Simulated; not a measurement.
# What r²SCAN and CCSD(T) cost for CNPSe

CNPSe (SMILES N#CP=[Se]) has 4 atoms, and is taken here as neutral and with spin multiplicity 1. A run at the CCSD(T)/def2-TZVPP level (152 basis functions) finished in 66 s, on 1 thread of an Intel Xeon at 2.5 GHz (Skylake/Cascade Lake).

Neighbour distances: P–Se 2.07 Å, C–P 1.80 Å, C–N 1.16 Å. Single points, run with an electronic-structure code. Each one ran with 1 thread of an Intel Xeon at 2.5 GHz (Skylake/Cascade Lake).

| Method | Basis | Energy (hartree) | Correlation energy (hartree) | HOMO–LUMO gap (eV) | Dipole (D) | Wall time | Notes |
| --- | --- | --- | --- | --- | --- | --- | --- |
| PBE0 | def2-TZVPD (174 functions) | −2835.26148 | – | 2.96 | 2.53 | 18 s | also forces |
| CCSD(T) | def2-TZVPP (152 functions) | −2833.71023 | −0.78887 | – | – | 66 s | 16 frozen orbitals |

No cost ratio is given, since the runs differ in settings.

Another geometry was used too. Neighbour distances: P–Se 2.08 Å, C–P 1.78 Å, C–N 1.15 Å. Single point, computed with an electronic-structure code. Settings: def2-SVP (78 functions); no search from other starts. r²SCAN-D4 took 7.1 s on 1 thread of an Intel Xeon at 2.5 GHz (Skylake/Cascade Lake). Result: energy −2835.17974 hartree.

A busy host probably lengthened the run of r²SCAN-D4.

The CCSD(T)/def2-TZVPP run was launched with `dft run input.yaml --threads 1 --pin off --max-ram 2610MiB --events-out events.jsonl --progress --plain --runs-dir runs`.

Each time is the wall time of a single run on a host shared with other jobs, which makes it rough. The times of the program are those of a development build of December 2026. Unless noted, its times include a search for a lower state from other starts. Results belong to these settings; their convergence is not shown here.
